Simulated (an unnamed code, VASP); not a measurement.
# What HSE06 cost for BaSr4Ti5O15

The system is an interface cell of composition BaSr4Ti5O15. A run at the HSE06 level (25 atoms, 4×4×1 k mesh) needed 98 s in the unnamed code, on 7 threads of an Arm Neoverse V2.

Cell: 25 atoms, edges of 3.970, 3.970 and 19.350 Å, angles of 90°. Single points with forces, populations and analysis of states, run with the unnamed code. Settings: a 4×4×1 k mesh; no spin polarisation. Hardware for each run: 7 threads of an Arm Neoverse V2.

| Method | Basis | Gap (eV) | Largest force (eV/Å) | Wall time |
| --- | --- | --- | --- | --- |
| r²SCAN | PAW, 500 eV | 2.19 | 0.036 | 9.1 s |
| HSE06 | PAW, 420 eV | 3.26 | 0.077 | 98 s |

No cost ratio is given, since the runs differ in settings.

The cell is the same as above. Single points with forces and stress, run with VASP 6.6.1. Settings: no spin polarisation. Each one ran with 1 MPI rank on a virtual AMD Turin.

| Method | Basis | k mesh | Gap (eV) | Largest force (eV/Å) |
| --- | --- | --- | --- | --- |
| PBEsol | PAW (Ba_sv, O, Sr_sv, Ti_sv), 520 eV | 5×5×1 | 1.83 | 0.044 |
| r²SCAN | PAW (Ba_sv, O, Sr_sv, Ti_sv), 580 eV | 4×4×1 | 2.20 | 0.076 |

The HSE06 run was launched with `dft run in.yaml --threads 7 --pin off --max-ram 13300MiB --runs-dir r --events-out ev --progress --plain`.

Each time is the wall time of a single run on a shared host, where other jobs can slow it. The unnamed code was a development build of December 2026, and later builds may differ in speed. Gaps lie between the cell's highest filled and lowest empty level on the k mesh. The results hold for the settings shown, and need not be converged.
